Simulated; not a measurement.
# ZnSiPO at 2 levels of theory: results, times and hardware

ZnSiPO has 4 atoms, and is taken here with a charge of −1 and with spin multiplicity 1. A run at the r²SCAN-D4/def2-SVPD level (105 basis functions) finished in 6.3 s, on 1 thread of an AMD EPYC (Zen 3). Every run below took under a minute.

Neighbour distances: Zn–P 2.49 Å, Si–P 2.12 Å, P–O 1.54 Å. Single points, computed with an electronic-structure code. Hardware for each run: 1 thread of an AMD EPYC (Zen 3).

| Method | Basis | Energy (hartree) | Wall time | Notes |
| --- | --- | --- | --- | --- |
| r²SCAN-D4 | def2-SVPD (105 functions) | −2484.84572 | 6.3 s | no search from other starts |
| HF | STO-3G (41 functions) | −2453.21963 | 12 s |  |

No ratio is drawn from the two times, since the runs differ in settings.

The r²SCAN-D4/def2-SVPD run was launched with `dft run input.yaml --threads 1 --pin off --max-ram 2610MiB --events-out events.jsonl --progress --plain --runs-dir runs`.

Each time is the wall time of a single run on a host shared with other jobs, which makes it rough. The program was a development build of December 2026, and later builds may differ in speed. Unless noted, its times include a search for a lower state from other starts. Results belong to these settings; their convergence is not shown here.
